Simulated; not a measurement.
# Rb2Hg3Se4: results and run times by method

The system is a crystal of composition Rb2Hg3Se4. A run at the HSE06 level (18 atoms, 4×4×4 k mesh) took 6.8 min, on one NVIDIA H100 GPU and 4 threads of an AMD EPYC 7R13 (Zen 3). Every run below took under ten minutes.

Cell: 18 atoms, space group Ibam, edges of 9.963 Å, angles of 141.8°, 107.2° and 85.3°, 31.40 Å³ per atom. Single points with forces, stress and bands on a path, run with an electronic-structure code. Settings: a 4×4×4 k mesh; no spin polarisation. Hardware for each run: one NVIDIA H100 GPU and 4 threads of an AMD EPYC 7R13 (Zen 3).
- PBE (plane waves to 420 eV with PAW; also fields on a grid): 11 s; gap 1.22 eV, pressure 1.3 GPa, largest force 0.203 eV/Å
- r²SCAN (plane waves to 500 eV with PAW): 7.2 s; gap 1.63 eV, pressure 0.0 GPa, largest force 0.004 eV/Å
- HSE06 (plane waves to 420 eV with PAW): 6.8 min; gap 2.10 eV, pressure 0.2 GPa, largest force 0.114 eV/Å
- PBE0 (plane waves to 420 eV with PAW): 6.2 min; gap 2.75 eV, pressure 0.1 GPa, largest force 0.120 eV/Å

No ratio to PBE is drawn for r²SCAN, HSE06 or PBE0, since the runs differ in settings. From PBE to HSE06 the gap goes from 1.22 to 2.10 eV.

Starting cell: 18 atoms, space group Ibam, edges of 10.070 Å, angles of 141.2°, 107° and 85.8°, 32.80 Å³ per atom. Relaxation of cell and atoms, run with an electronic-structure code. Settings: plane waves to 500 eV with PAW; a 4×4×4 k mesh; no spin polarisation. r²SCAN took 31 s on one NVIDIA H100 GPU and 4 threads of an AMD EPYC 7R13 (Zen 3). Result: relaxed volume 31.40 Å³/atom, gap 1.63 eV.

Each time is the wall time of a single run on a host shared with other jobs, which makes it rough. Other jobs may have used the GPU too. The program was a development build of December 2026, and later builds may differ in speed. Gaps are read on the k mesh, which can miss the band edges. Results belong to these settings; their convergence is not shown here.
